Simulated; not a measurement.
How long does PBE0 take for C5H6N4?

C5H6N4 (SMILES N=Cc1ncc(N)cn1) has 15 atoms, and is taken here as neutral and with spin multiplicity 3, which need not be its ground state. A run at the PBE0/def2-SVPD level (228 basis functions) needed 85 s, on 2 threads of an Intel Xeon at 2.5 GHz (Skylake/Cascade Lake).

Neighbour distances: C–N 1.28 to 1.37 Å, C–C 1.42 to 1.49 Å, N–H 1.02 to 1.04 Å, C–H 1.11 Å. Single point, computed with an electronic-structure code. Settings: def2-SVPD (228 functions); unrestricted. PBE0 took 85 s on 2 threads of an Intel Xeon at 2.5 GHz (Skylake/Cascade Lake). Result: energy −412.26859 hartree.

Another geometry was used too. Neighbour distances: C–N 1.26 to 1.36 Å, C–C 1.40 to 1.47 Å, N–H 1.01 to 1.02 Å, C–H 1.08 to 1.09 Å. Single point, run with an electronic-structure code. Settings: def2-SVP (156 functions); unrestricted; no search from other starts. r²SCAN-D4 took 7.5 s on 4 threads of an Arm Neoverse V2. Result: energy −412.48239 hartree.

The PBE0/def2-SVPD run was launched with:
    dft run input.yaml --threads 2 --pin off --max-ram 5220MiB --events-out events.jsonl --progress --plain --runs-dir runs

Each time is the wall time of a single run on a shared host, where other jobs can slow it. The times of the program are those of a development build of December 2026. Unless noted, its times include a search for a lower state from other starts. The results hold for the settings shown, and need not be converged.
